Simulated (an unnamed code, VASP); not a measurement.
CuSi23O47 at 3 levels of theory: results, times and hardware

The system is a supercell of composition CuSi23O47 with a charge of −1 per cell. A run at the HSE06 level (71 atoms, 1×1×1 k mesh) took 13 min in VASP, with 4 MPI ranks on an AMD EPYC 7R13 (Zen 3).

Cell: 71 atoms, edges of 10.042, 10.042 and 11.019 Å, angles of 90°, 90° and 120°, 13.55 Å³ per atom. Single points with forces and stress, run with VASP 6.6.1. Settings: a 1×1×1 k mesh; no spin polarisation.

Method  Basis                    Largest force (eV/Å)  Wall time  Hardware                                             Notes
PBE     PAW (Cu, O, Si), 520 eV  0.100                 9.2 min    1 MPI rank, Intel Xeon
r²SCAN  PAW (Cu, O, Si), 580 eV  0.393                 3.0 min    1 × NVIDIA H100 + 1 MPI rank, AMD EPYC 7R13 (Zen 3)
HSE06   PAW (Cu, O, Si), 520 eV  0.768                 13 min     4 MPI ranks, AMD EPYC 7R13 (Zen 3)                   PRECFOCK = Fast

No ratio to PBE is drawn for r²SCAN or HSE06, since the runs differ in hardware and settings. The times of r²SCAN and HSE06 include a first step with PBE, which took 54 s and 3.0 min. A busy host probably lengthened the runs of r²SCAN and HSE06.

The cell is the same as above. Single points with forces, run with the unnamed code. Settings: a 1×1×1 k mesh; no spin polarisation. Each one ran with 8 threads of an AMD EPYC 7R43 (Zen 3).

Method  Basis                         Gap (eV)  Largest force (eV/Å)  Notes
PBE     PAW (an earlier set), 420 eV  0.90      0.021                 started from an earlier run
r²SCAN  PAW (an earlier set), 500 eV  1.18      0.404
HSE06   PAW (an earlier set), 420 eV  2.56      0.746                 started from an earlier run; also populations and analysis of states

No ratio to PBE is drawn for r²SCAN or HSE06, since the runs differ in settings. The gap is 1.66 eV wider with HSE06 than with PBE.

Each step of the HSE06 (VASP) run was launched with:
    mpirun -np 4 vasp_gam > vasp.out

Times are wall-clock times, each measured once on a shared host, where other jobs can slow it. Other jobs may have used the GPU too. Gaps lie between the cell's highest filled and lowest empty level on the k mesh. The 1×1×1 mesh is coarse, and a denser one would cost more. The results hold for the settings shown, and need not be converged.
